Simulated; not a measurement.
# Timings for CAl2O2: HF and r²SCAN

CAl2O2 (SMILES O=[C]1[Al]2[O][Al]12) has 5 atoms, and is taken here as neutral and with spin multiplicity 1. A run at the r²SCAN-D4/def2-SVP level (78 basis functions) finished in 4.5 s, on 1 thread of an Intel Xeon at 2.5 GHz (Skylake/Cascade Lake). Every run below took under ten seconds.

Neighbour distances: Al–Al 2.81 Å, Al–O 1.68 Å, Al–C 2.25 Å, C–O 1.17 Å. Single points, computed with an electronic-structure code. Each run used 1 thread of an Intel Xeon at 2.5 GHz (Skylake/Cascade Lake).
- r²SCAN-D4 (def2-SVP, 78 functions; no search from other starts): 4.5 s; energy −673.00480 hartree
- HF (STO-3G, 33 functions): 0.98 s; energy −663.07646 hartree

No ratio is drawn from the two times, since the runs differ in settings.

The r²SCAN-D4/def2-SVP run was launched with `dft run input.yaml --threads 1 --pin off --max-ram 2610MiB --events-out events.jsonl --progress --plain --runs-dir runs`.

Times are wall-clock times, each measured once on a host shared with other jobs, which makes it rough. The times of the program are those of a development build of December 2026. Unless noted, its times include a search for a lower state from other starts. The results hold for the settings shown, and need not be converged.
